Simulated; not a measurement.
RbBr2 at 8 levels of theory: results, times and hardware

RbBr2 has 3 atoms, and is taken here with a charge of −1 and with spin multiplicity 5, which need not be its ground state. A run at the RPA@PBE/def2-TZVPD level (147 basis functions) needed 46 s, on 4 threads of an Arm Neoverse V2, building on an earlier run. Every run below took under five minutes.

No bond of normal length joins Rb, Br and Br, which come within 4.47 Å. Single points, computed with an electronic-structure code. Settings: def2-TZVPD (147 functions); unrestricted; no search from other starts; core potential; started from an earlier run. Each run used 4 threads of an Arm Neoverse V2.

Method      Energy (hartree)  Correlation energy (hartree)  Wall time  Notes
PBE-D4      −5171.52628       –                             26 s
B97M-V      −5171.39815       –                             2.1 min
r²SCAN-D4   −5172.27837       –                             28 s
PBE0-D4     −5171.70732       –                             54 s
r²SCAN0-D4  −5172.26772       –                             39 s
B2PLYP      −5171.44897       –                             47 s       18 frozen orbitals
MP2         −5169.15341       −0.56402                      13 s       18 frozen orbitals
RPA@PBE     −5169.46852       −0.91509                      46 s       18 frozen orbitals

No ratio to PBE-D4 is drawn for the higher levels, because of a start from an earlier run. The highest filled level lies above zero in at least one run, where the extra charge is then held only by the finite basis.

The RPA@PBE run was launched with:
    dft run in.yaml --threads 4 --pin off --events-out ev --progress --plain --max-ram 3916MiB

Each time is the wall time of a single run on a shared host, where other jobs can slow it. The times of the program are those of a development build of December 2026. The results hold for the settings shown, and need not be converged.
